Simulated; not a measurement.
Timings for C2H6GaS: LDA, CCSD(T) and more

C2H6GaS (SMILES C[S][Ga][CH3]) has 10 atoms, and is taken here as neutral and with spin multiplicity 2. A run at the CCSD(T)/def2-TZVPP level (236 basis functions) needed 9.0 s, on one NVIDIA H100 GPU and 2 threads of an AMD EPYC 7R13 (Zen 3). Every run below took under a minute.

Neighbour distances: Ga–S 2.23 Å, Ga–C 2.00 Å, C–S 1.82 Å, C–H 1.09 Å. Single points, computed with an electronic-structure code. Settings: unrestricted.

Method      Basis                       Energy (hartree)  Correlation energy (hartree)  Dipole (D)  Wall time  Hardware                                            Notes
LDA         def2-TZVPP (236 functions)  −2397.74450       –                             –           3.1 s      2 threads, AMD EPYC 7R13 (Zen 3)
BLYP-D4     def2-TZVPP (236 functions)  −2402.94975       –                             –           5.5 s      2 threads, AMD EPYC 7R13 (Zen 3)
B97M-V      def2-TZVPP (236 functions)  −2402.44119       –                             –           21 s       2 threads, AMD EPYC 7R13 (Zen 3)
r²SCAN-D4   def2-TZVPP (236 functions)  −2402.82854       –                             2.13        12 s       2 threads, AMD EPYC 7R13 (Zen 3)                    also forces
HSE06-D4    def2-TZVPP (236 functions)  −2402.41556       –                             –           10 s       2 threads, AMD EPYC 7R13 (Zen 3)
PBE0-D4     def2-TZVPP (236 functions)  −2402.42885       –                             –           9.5 s      2 threads, AMD EPYC 7R13 (Zen 3)
r²SCAN0-D4  def2-TZVPP (236 functions)  −2402.79181       –                             –           15 s       2 threads, AMD EPYC 7R13 (Zen 3)
PBE-QIDH    def2-TZVPP (236 functions)  −2401.98610       –                             –           12 s       2 threads, AMD EPYC 7R13 (Zen 3)                    16 frozen orbitals
MP2         def2-QZVPP (453 functions)  −2401.13853       −1.02220                      –           6.0 s      1 × NVIDIA H100 + 2 threads, AMD EPYC 7R13 (Zen 3)  16 frozen orbitals
RPA@PBE     def2-TZVPP (236 functions)  −2401.22963       −1.23223                      –           12 s       2 threads, AMD EPYC 7R13 (Zen 3)                    16 frozen orbitals
CCSD(T)     def2-TZVPP (236 functions)  −2400.87133       −0.80992                      –           9.0 s      1 × NVIDIA H100 + 2 threads, AMD EPYC 7R13 (Zen 3)  16 frozen orbitals

No ratio to LDA/def2-TZVPP is drawn for the higher levels, because of different hardware or settings or searches for a lower state.

The CCSD(T)/def2-TZVPP run was launched with:
    dft run in.yaml --threads 2 --pin off --events-out ev --progress --plain --max-ram 32768MiB --backend cuda --devices 0, --max-vram 18GiB

Times are wall-clock times, each measured once on a host shared with other jobs, which makes it rough. Other jobs may have used the GPU too. The times of the program are those of a development build of December 2026. Unless noted, its times include a search for a lower state from other starts. The results hold for the settings shown, and need not be converged.
